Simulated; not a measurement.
# C2H8S at 11 levels of theory: results, times and hardware

C2H8S (SMILES CSC.[H][H]) has 11 atoms, and is taken here as neutral and with spin multiplicity 1. A run at the CCSD(T)/def2-TZVPPD level (261 basis functions) needed 1.8 min, on 4 threads of an Arm Neoverse V1.

Neighbour distances: C–S 1.79 Å, C–H 1.09 Å, H–H 0.75 Å. No bond of normal length joins H2 and C2H6S, which come within 2.63 Å. Single points, computed with an electronic-structure code. Each one ran with 4 threads of an Arm Neoverse V1.

| Method | Basis | Energy (hartree) | Correlation energy (hartree) | HOMO–LUMO gap (eV) | Wall time | Notes |
| --- | --- | --- | --- | --- | --- | --- |
| BLYP-D4 | def2-TZVPPD (261 functions) | −479.18530 | – | – | 2.4 s |  |
| PBE-D4 | def2-TZVPPD (261 functions) | −478.94140 | – | – | 2.1 s |  |
| B97M-V | def2-TZVPPD (261 functions) | −479.13036 | – | – | 9.5 s |  |
| r²SCAN-D4 | def2-TZVPPD (261 functions) | −479.14990 | – | – | 4.2 s |  |
| HF | STO-3G (27 functions) | −472.59788 | – | – | 0.10 s |  |
| B3LYP-D4 | def2-TZVPPD (261 functions) | −479.27217 | – | – | 2.9 s |  |
| HSE06-D4 | def2-TZVPPD (261 functions) | −478.97821 | – | – | 2.8 s |  |
| PBE0-D4 | def2-TZVPPD (261 functions) | −478.99181 | – | 6.68 | 2.9 s |  |
| B2PLYP | def2-TZVPPD (261 functions) | −479.02024 | – | – | 6.0 s | 7 frozen orbitals |
| MP2 | def2-QZVPPD (469 functions) | −478.56000 | −0.61281 | – | 24 s | 7 frozen orbitals |
| CCSD(T) | def2-TZVPPD (261 functions) | −478.58136 | −0.64945 | – | 1.8 min | 7 frozen orbitals |

On like hardware and at like settings, PBE0-D4/def2-TZVPPD took about 1.4 times as long as PBE-D4/def2-TZVPPD, B2PLYP/def2-TZVPPD about 2.9 times and CCSD(T)/def2-TZVPPD about 52 times. No ratio to PBE-D4/def2-TZVPPD is drawn for MP2/def2-QZVPPD, since the runs differ in settings.

The CCSD(T)/def2-TZVPPD run was launched with `dft run in.yaml --threads 4 --pin off --events-out ev --progress --plain --max-ram 9574MiB`.

Each time is the wall time of a single run on a host shared with other jobs, which makes it rough. The program was a development build of December 2026, and later builds may differ in speed. Unless noted, its times include a search for a lower state from other starts. Results belong to these settings; their convergence is not shown here.
